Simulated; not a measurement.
# The cost of calculations on CH4CuGaSi

CH4CuGaSi has 8 atoms, and is taken here as neutral and with spin multiplicity 1. A run at the CCSD(T)/def2-SVP level (115 basis functions) finished in 14 s, on 2 threads of an Intel Xeon 6975P-C (Granite Rapids). Every run below took under a minute.

Neighbour distances include: Cu–Ga 2.70 Å, Ga–Si 2.91 Å, Cu–Si 2.47 Å, Cu–C 2.06 Å. Single points, run with an electronic-structure code. Each one ran with 2 threads of an Intel Xeon 6975P-C (Granite Rapids).

| Method | Basis | Energy (hartree) | Correlation energy (hartree) | HOMO–LUMO gap (eV) | Dipole (D) | Wall time | Notes |
| --- | --- | --- | --- | --- | --- | --- | --- |
| PBE0 | def2-TZVPD (218 functions) | −3894.70785 | – | 3.41 | 0.92 | 6.6 s | also forces |
| MP2 | def2-TZVPP (241 functions) | −3892.67691 | −1.41418 | – | – | 8.7 s | 20 frozen orbitals |
| CCSD(T) | def2-SVP (115 functions) | −3891.52409 | −0.88524 | – | – | 14 s | 20 frozen orbitals |

No ratio to PBE0/def2-TZVPD is drawn for MP2/def2-TZVPP or CCSD(T)/def2-SVP, since the runs differ in settings.

Another geometry was used too. Neighbour distances include: Cu–Ga 2.80 Å, Ga–Si 2.64 Å, Cu–Si 2.92 Å, Cu–C 1.99 Å. Single point, computed with an electronic-structure code. Settings: def2-SVP (115 functions); no search from other starts. r²SCAN-D4 took 1.4 s on 2 threads of an Intel Xeon 6975P-C (Granite Rapids). Result: energy −3894.65023 hartree, HOMO–LUMO gap 2.11 eV.

The CCSD(T)/def2-SVP run was launched with `dft run input.yaml --threads 2 --pin off --max-ram 4350MiB --events-out events.jsonl --progress --plain --runs-dir runs`.

Times are wall-clock times, each measured once on a host shared with other jobs, which makes it rough. The times of the program are those of a development build of December 2026. Unless noted, its times include a search for a lower state from other starts. Results belong to these settings; their convergence is not shown here.
